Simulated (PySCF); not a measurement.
Ge3H7F: results and run times by method

Ge3H7F (SMILES [F][GeH2][GeH2][GeH3]) has 11 atoms, and is taken here as neutral and with spin multiplicity 1. An NMR calculation at the PBE0/pcSseg-1 level (175 basis functions) needed 28 s in PySCF, on 1 thread of an Arm Neoverse V2. Every run below took under five minutes.

Neighbour distances: Ge–Ge 2.42 to 2.43 Å, Ge–F 1.76 Å, Ge–H 1.54 Å. NMR calculations, computed with PySCF 2.14.0 (with in-house routines). Settings: density fitting. Each run used 1 thread of an Arm Neoverse V2.

Method  Basis                     Mean H shielding (ppm)  HOMO–LUMO gap (eV)  Wall time  Notes
PBE0    pcSseg-1 (175 functions)  26.88                   7.27                28 s       also field gradients
WP04    pcSseg-2 (323 functions)  27.64                   6.47                81 s

No ratio is drawn from the two times, since the runs differ in settings.

Times are wall-clock times, each measured once on a shared host, where other jobs can slow it. Results belong to these settings; their convergence is not shown here.
